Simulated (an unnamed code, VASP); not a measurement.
# What PBE and HSE06 cost for PdTeO

The system is a slab of composition PdTeO. A run at the HSE06 level (3 atoms, 6×6×1 k mesh) needed 4.4 min in the unnamed code, on 4 threads of an Arm Neoverse N1.

Cell: 3 atoms, edges of 3.583, 3.583 and 29.603 Å, angles of 90°, 90° and 120°. Single points with forces and stress, computed with the unnamed code. Settings: no spin polarisation. Each run used 4 threads of an Arm Neoverse N1.

| Method | Basis | k mesh | Gap (eV) | Largest force (eV/Å) | Wall time | Notes |
| --- | --- | --- | --- | --- | --- | --- |
| PBE | PAW, 420 eV | 6×6×1 | none | 0.451 | 3.5 s |  |
| r²SCAN | PAW, 500 eV | 12×12×1 | none | 0.004 | 25 s | also bands on a path |
| HSE06 | PAW, 420 eV | 6×6×1 | 0.43 | 0.343 | 4.4 min | also bands on a path |
| PBE0 | PAW, 420 eV | 6×6×1 | 1.08 | 0.354 | 4.3 min | also bands on a path |

No ratio to PBE is drawn for r²SCAN, HSE06 or PBE0, since the runs differ in settings. HSE06 gives a gap of 0.43 eV where PBE gives none.

Another structure of this composition, at the start: 3 atoms, edges of 3.617, 3.617 and 29.603 Å, angles of 90°, 90° and 120°. Relaxations of the atoms and part of the cell, computed with the unnamed code. Settings: a 12×12×1 k mesh; no spin polarisation. Each one ran with 4 threads of an Arm Neoverse N1.

| Method | Basis | Gap (eV) | Wall time |
| --- | --- | --- | --- |
| PBEsol | PAW, 420 eV | none | 89 s |
| r²SCAN | PAW, 500 eV | none | 1.8 min |

No ratio is drawn from the two times, since the runs differ in settings.

Another structure of this composition: 3 atoms, edges of 3.256, 3.256 and 30.035 Å, angles of 90°, 90° and 120°. Single points with forces and stress, computed with VASP 6.6.1. Settings: a 6×6×1 k mesh; no spin polarisation. Hardware for each run: 1 MPI rank on an Intel Xeon.

| Method | Basis | Gap (eV) | Largest force (eV/Å) | Notes |
| --- | --- | --- | --- | --- |
| PBE | PAW (O, Pd, Te), 520 eV | none | 0.424 | also fields on a grid |
| r²SCAN | PAW (O, Pd, Te), 580 eV | none | 0.189 | also fields on a grid |
| HSE06 | PAW (O, Pd, Te), 520 eV | none | 0.276 |  |

The HSE06 (unnamed code) run was launched with `dft run input.yaml --threads 4 --pin off --max-ram 5529MiB --backend cpu --events-out ev --progress --plain --runs-dir out`.

Times are wall-clock times, each measured once on a host shared with other jobs, which makes it rough. The times of the unnamed code are those of a development build of December 2026. Gaps lie between the cell's highest filled and lowest empty level on the k mesh. Results belong to these settings; their convergence is not shown here.
